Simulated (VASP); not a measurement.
# Pd3Te at 2 levels of theory: results, times and hardware

The system is a crystal of composition Pd3Te. A run at the r²SCAN level (4 atoms, 15×15×15 k mesh) needed 6.6 min in VASP, with 1 MPI rank on an AMD EPYC (Zen 5). Every run below took under ten minutes.

Cell: 4 atoms, space group Pm-3m, edges of 4.095 Å, angles of 90°, 17.17 Å³ per atom. Single points, run with VASP 6.6.1. Settings: no spin polarisation.

| Method | Basis | k mesh | Gap (eV) | Pressure (GPa) | Wall time | Hardware |
| --- | --- | --- | --- | --- | --- | --- |
| PBE | PAW (Pd, Te), 500 eV | 12×12×12 | none | −0.1 | 58 s | 1 MPI rank, Intel Xeon |
| r²SCAN | PAW (Pd, Te), 550 eV | 15×15×15 | none | −2.5 | 6.6 min | 1 MPI rank, AMD EPYC (Zen 5) |

No cost ratio is given, since the runs differ in hardware and settings. The time of r²SCAN includes a first step with PBE, which took 87 s.

Each step of the r²SCAN run was launched with `mpirun -np 1 vasp_std > vasp.out`.

Times are wall-clock times, each measured once on a host shared with other jobs, which makes it rough. The results hold for the settings shown, and need not be converged.
